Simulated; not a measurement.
# The cost of calculations on C4H7Li

C4H7Li has 12 atoms, and is taken here as neutral and with spin multiplicity 1. A run at the r²SCAN-D4/def2-SVP level (100 basis functions) needed 2.0 s, on 2 threads of an Arm Neoverse V2. Every run below took under ten seconds.

Neighbour distances: C–C 1.34 to 1.52 Å, Li–C 1.97 to 2.24 Å, C–H 1.08 to 1.10 Å. Single points, run with an electronic-structure code. Each run used 2 threads of an Arm Neoverse V2.

| Method | Basis | Energy (hartree) | Wall time | Notes |
| --- | --- | --- | --- | --- |
| r²SCAN-D4 | def2-SVP (100 functions) | −163.88838 | 2.0 s | no search from other starts |
| HF | STO-3G (32 functions) | −160.96041 | 0.14 s |  |

No ratio is drawn from the two times, since the runs differ in settings.

The r²SCAN-D4/def2-SVP run was launched with `dft run input.yaml --threads 2 --pin off --max-ram 4350MiB --events-out events.jsonl --progress --plain --runs-dir runs`.

Each time is the wall time of a single run on a host shared with other jobs, which makes it rough. The times of the program are those of a development build of December 2026. Unless noted, its times include a search for a lower state from other starts. The results hold for the settings shown, and need not be converged.
